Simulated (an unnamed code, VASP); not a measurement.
What PBE and r²SCAN cost for Mg12NO12F3

The system is a slab of composition Mg12NO12F3. A run at the r²SCAN-D3(BJ) level (28 atoms, 2×2×1 k mesh) finished in 36 min in VASP, with 1 MPI rank on an AMD EPYC (Zen 5).

Cell: 28 atoms, edges of 6.234, 6.234 and 18.362 Å, angles of 90°, 90° and 60°. Single point with forces and stress, run with VASP 6.6.1. Settings: plane waves to 580 eV with PAW (F, Mg, N, O); a 2×2×1 k mesh; no spin polarisation. r²SCAN-D3(BJ) took 36 min with 1 MPI rank on an AMD EPYC (Zen 5). Result: gap 0.03 eV, largest force 2.254 eV/Å.

The forces show that the atoms are well away from equilibrium. The time of r²SCAN-D3(BJ) includes a first step with PBE, which took 14 min.

Another structure of this composition: 28 atoms, edges of 5.951, 5.951 and 25.743 Å, angles of 90°, 90° and 120°. Single point with forces and fields on a grid, computed with the unnamed code. Settings: plane waves to 420 eV with PAW; a 3×3×1 k mesh; no spin polarisation; PBE-D3(BJ). Result: no gap, largest force 1.953 eV/Å.

The forces show that the atoms are well away from equilibrium.

Each step of the r²SCAN-D3(BJ) run was launched with:
    mpirun -np 1 vasp_std > vasp.out

Each time is the wall time of a single run on a host shared with other jobs, which makes it rough. The unnamed code was a development build of December 2026. Gaps lie between the cell's highest filled and lowest empty level on the k mesh. The results hold for the settings shown, and need not be converged.
